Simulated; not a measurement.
# The cost of calculations on CH3F2Si

CH3F2Si has 7 atoms, and is taken here with a charge of −1 and with spin multiplicity 1. A run at the CCSD(T)/def2-TZVPPD level (216 basis functions) needed 97 s, on 2 threads of an Arm Neoverse V2. Every run below took under five minutes.

Neighbour distances: Si–C 1.73 Å, C–F 1.36 Å, Si–H 1.48 to 1.49 Å, C–H 1.19 Å. No bond of normal length joins CH3FSi and F, which come within 1.42 Å. Single points, computed with an electronic-structure code. Settings: def2-TZVPPD (216 functions). Each one ran with 2 threads of an Arm Neoverse V2.
- PBE-D4: 2.0 s; energy −528.78003 hartree
- r²SCAN-D4: 3.7 s; energy −529.02338 hartree
- B3LYP-D4: 3.1 s; energy −529.19419 hartree
- PBE0-D4: 2.7 s; energy −528.79416 hartree, HOMO–LUMO gap 4.69 eV
- ωB97M-V: 9.5 s; energy −529.05982 hartree
- CCSD(T) (8 frozen orbitals): 97 s; energy −528.32589 hartree, correlation energy −0.88782 hartree

On like hardware and at like settings, r²SCAN-D4 took about 1.8 times as long as PBE-D4, ωB97M-V about 4.6 times and CCSD(T) about 47 times.

The CCSD(T) run was launched with `dft run in.yaml --threads 2 --pin off --events-out ev --progress --plain --max-ram 4352MiB`.

Times are wall-clock times, each measured once on a host shared with other jobs, which makes it rough. The times of the program are those of a development build of December 2026. Unless noted, its times include a search for a lower state from other starts. Results belong to these settings; their convergence is not shown here.
